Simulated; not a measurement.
How long does CCSD(T) take for CH2InO?

CH2InO has 5 atoms, and is taken here as neutral and with spin multiplicity 2. A run at the CCSD(T)/def2-TZVPP level (140 basis functions) needed 2.0 min, on 2 threads of an Arm Neoverse V1. Every run below took under five minutes.

Neighbour distances: In–O 2.18 Å, In–C 2.59 Å, C–O 1.31 Å, C–H 1.09 Å. Single points, computed with an electronic-structure code. Settings: def2-TZVPP (140 functions); unrestricted; core potential. Hardware for each run: 2 threads of an Arm Neoverse V1.

Method     Energy (hartree)  Correlation energy (hartree)  Wall time  Notes
PBE-D4     −304.57405        –                             3.0 s
r²SCAN-D4  −304.70557        –                             8.0 s
B3LYP-D4   −304.77295        –                             4.6 s
PBE0-D4    −304.56605        –                             6.0 s
ωB97M-V    −304.59546        –                             18 s
CCSD(T)    −303.82311        −0.69126                      2.0 min    6 frozen orbitals

No ratio to PBE-D4 is drawn for the higher levels, because of different settings or searches for a lower state.

The CCSD(T) run was launched with:
    dft run in.yaml --threads 2 --pin off --events-out ev --progress --plain --max-ram 4352MiB

Times are wall-clock times, each measured once on a shared host, where other jobs can slow it. The times of the program are those of a development build of December 2026. Unless noted, its times include a search for a lower state from other starts. Results belong to these settings; their convergence is not shown here.
